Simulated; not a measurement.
# The cost of calculations on Y15SiO24

The system is a supercell of composition Y15SiO24 with a charge of +1 per cell. A run at the HSE06 level (40 atoms, 1×1×1 shifted k mesh) took 52 s, on 8 threads of an Arm Neoverse V2, building on an earlier run. Every run below took under a minute.

Cell: 40 atoms, edges of 9.229 Å, angles of 109.5°, 15.13 Å³ per atom. Single points with forces, computed with an electronic-structure code. Settings: a 1×1×1 shifted k mesh; no spin polarisation. Each run used 8 threads of an Arm Neoverse V2.
- LDA (plane waves to 420 eV with PAW (an earlier set)): 6.0 s; gap 4.12 eV, largest force 0.245 eV/Å
- PBE (plane waves to 550 eV with PAW (an earlier set)): 7.2 s; gap 4.26 eV, largest force 0.009 eV/Å
- r²SCAN (plane waves to 500 eV with PAW (an earlier set)): 7.7 s; gap 4.70 eV, largest force 0.355 eV/Å
- HSE06 (plane waves to 420 eV with PAW (an earlier set); started from an earlier run; also populations and analysis of states): 52 s; gap 5.77 eV, largest force 0.412 eV/Å

No ratio to PBE is drawn for r²SCAN or HSE06, since the runs differ in settings. The gap is 1.65 eV wider with HSE06 than with LDA.

The HSE06 run was launched with `dft run input.yaml --threads 8 --pin off --max-ram 18841MiB --backend cpu --events-out ev --progress --plain --runs-dir out`.

Times are wall-clock times, each measured once on a shared host, where other jobs can slow it. The program was a development build of December 2026, and later builds may differ in speed. Gaps lie between the cell's highest filled and lowest empty level on the k mesh. The 1×1×1 mesh is coarse, and a denser one would cost more. The results hold for the settings shown, and need not be converged.
